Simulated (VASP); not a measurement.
# How long does r²SCAN take for Mo8HS15?

The system is a supercell of composition Mo8HS15 with a charge of +1 per cell. A run at the r²SCAN level (24 atoms, 4×4×2 k mesh) needed 51 min in VASP, with 1 MPI rank on an Intel Xeon Platinum 8488C (Sapphire Rapids).

Cell: 24 atoms, edges of 6.338, 6.338 and 12.324 Å, angles of 90°, 90° and 120°, 17.86 Å³ per atom. Single points with forces and stress, computed with VASP 6.6.1. Settings: plane waves to 520 eV with PAW (H, Mo_sv, S); a 4×4×2 k mesh; no spin polarisation.
- PBE: 10 min with 1 MPI rank on an Intel Xeon 6975P-C (Granite Rapids); no gap, largest force 0.029 eV/Å
- r²SCAN (also field gradients): 51 min with 1 MPI rank on an Intel Xeon Platinum 8488C (Sapphire Rapids); no gap, largest force 0.170 eV/Å

No ratio is drawn from the two times, since the runs differ in hardware and settings. The time of r²SCAN includes a first step with PBE, which took 11 min. A busy host probably lengthened the run of r²SCAN.

Each step of the r²SCAN run was launched with `mpirun -np 1 vasp_std > vasp.out`.

Times are wall-clock times, each measured once on a host shared with other jobs, which makes it rough. The results hold for the settings shown, and need not be converged.
